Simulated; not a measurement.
# C6H6OSe at 3 levels of theory: results, times and hardware

C6H6OSe (SMILES CC(=O)c1ccc[se]1) has 14 atoms, and is taken here as neutral and with spin multiplicity 1. A run at the CCSD(T)/def2-SVP level (160 basis functions) finished in 83 s, on 4 threads of an Arm Neoverse V1. Every run below took under five minutes.

Neighbour distances: C–Se 1.86 to 1.88 Å, C–O 1.22 Å, C–C 1.37 to 1.52 Å, C–H 1.09 to 1.10 Å. Single points, computed with an electronic-structure code. Each one ran with 4 threads of an Arm Neoverse V1.

| Method | Basis | Energy (hartree) | Correlation energy (hartree) | Wall time | Notes |
| --- | --- | --- | --- | --- | --- |
| MP2 | def2-TZVPP (349 functions) | −2706.96495 | −1.46533 | 16 s | 16 frozen orbitals |
| CCSD(T) | def2-SVP (160 functions) | −2706.15324 | −1.29728 | 83 s | 16 frozen orbitals |

No ratio is drawn from the two times, since the runs differ in settings.

Another geometry was used too. Neighbour distances: C–Se 1.84 to 1.88 Å, C–O 1.21 Å, C–C 1.36 to 1.51 Å, C–H 1.08 to 1.09 Å. Single point, run with an electronic-structure code. Settings: def2-SVP (160 functions); no search from other starts. r²SCAN-D4 took 2.8 s on 4 threads of an Arm Neoverse V1. Result: energy −2708.31782 hartree.

The CCSD(T)/def2-SVP run was launched with `dft run input.yaml --threads 4 --pin off --max-ram 7830MiB --events-out events.jsonl --progress --plain --runs-dir runs`.

Each time is the wall time of a single run on a shared host, where other jobs can slow it. The program was a development build of December 2026, and later builds may differ in speed. Unless noted, its times include a search for a lower state from other starts. Results belong to these settings; their convergence is not shown here.
